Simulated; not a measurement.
Timings for Ga3H5: PBE, PBE0 and more

Ga3H5 has 8 atoms, and is taken here with a charge of −1 and with spin multiplicity 2. A run at the PBE0-D4/def2-TZVPD level (207 basis functions) took 20 s, on 4 threads of an Arm Neoverse V2, building on an earlier run. Every run below took under a minute.

Neighbour distances: Ga–Ga 2.33 to 2.55 Å, Ga–H 1.55 to 1.83 Å. Single points, run with an electronic-structure code. Settings: def2-TZVPD (207 functions); unrestricted; no search from other starts; started from an earlier run. Hardware for each run: 4 threads of an Arm Neoverse V2.

Method     Energy (hartree)  Wall time
PBE-D4     −5776.67461       7.0 s
r²SCAN-D4  −5777.52273       33 s
PBE0-D4    −5776.79070       20 s

No ratio to PBE-D4 is drawn for r²SCAN-D4 or PBE0-D4, because of a start from an earlier run. The highest filled level lies above zero in at least one run, where the extra charge is then held only by the finite basis.

The PBE0-D4 run was launched with:
    dft run in.yaml --threads 4 --pin off --events-out ev --progress --plain --max-ram 3916MiB

Each time is the wall time of a single run on a host shared with other jobs, which makes it rough. The times of the program are those of a development build of December 2026. The results hold for the settings shown, and need not be converged.
